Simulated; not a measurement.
# The cost of calculations on K2PtTe2

The system is a crystal of composition K2PtTe2. A relaxation of cell and atoms at the r²SCAN+rVV10 level (5 atoms, 8×8×8 k mesh) finished in 9.5 min, on 2 threads of an Intel Xeon at 2.5 GHz (Skylake/Cascade Lake). Every run below took under ten minutes.

Starting cell: 5 atoms, space group R-3m, edges of 12.790 Å, angles of 16.3°, 28.90 Å³ per atom. Relaxation of cell and atoms, computed with an electronic-structure code. Further output: fields on a grid. Settings: plane waves to 500 eV with PAW; an 8×8×8 k mesh; no spin polarisation. r²SCAN+rVV10 took 9.5 min on 2 threads of an Intel Xeon at 2.5 GHz (Skylake/Cascade Lake). Result: relaxed volume 30.27 Å³/atom, no gap.

Starting cell: 5 atoms, space group R-3m, edges of 10.673 Å, angles of 23°, 32.66 Å³ per atom. Relaxation of cell and atoms, run with an electronic-structure code. Settings: plane waves to 420 eV with PAW; a 6×6×6 k mesh; no spin polarisation. PBEsol took 5.7 min on 2 threads of an Intel Xeon at 2.5 GHz (Skylake/Cascade Lake). Result: relaxed volume 28.90 Å³/atom, no gap.

The r²SCAN+rVV10 run was launched with `dft run input.yaml --threads 2 --pin off --max-ram 2211MiB --backend cpu --events-out ev --progress --plain --runs-dir out`.

Each time is the wall time of a single run on a host shared with other jobs, which makes it rough. The program was a development build of December 2026, and later builds may differ in speed. Results belong to these settings; their convergence is not shown here.
